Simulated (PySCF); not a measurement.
# Ga3GeN3H6O2: results and run times by method

Ga3GeN3H6O2 has 15 atoms, and is taken here as neutral and with spin multiplicity 1. An NMR calculation at the B3LYP/pcSseg-1 level (279 basis functions) finished in 1.9 min in PySCF, on 1 thread of an Arm Neoverse V1.

Neighbour distances include: Ga–Ga 2.88 to 3.01 Å, Ge–O 1.68 to 1.98 Å, Ga–O 1.85 to 2.11 Å, Ga–N 1.83 to 1.91 Å. NMR calculations with field gradients, computed with PySCF 2.14.0 (with in-house routines). Settings: pcSseg-1 (279 functions); density fitting. Each run used 1 thread of an Arm Neoverse V1.
- B3LYP (continuum solvent, benzene): 1.9 min; mean H shielding 27.60 ppm, HOMO–LUMO gap 4.19 eV
- PBE0 (also fields on a grid): 3.3 min; mean H shielding 27.67 ppm, HOMO–LUMO gap 4.50 eV

No ratio is drawn from the two times, since the runs differ in settings.

Times are wall-clock times, each measured once on a host shared with other jobs, which makes it rough. Results belong to these settings; their convergence is not shown here.
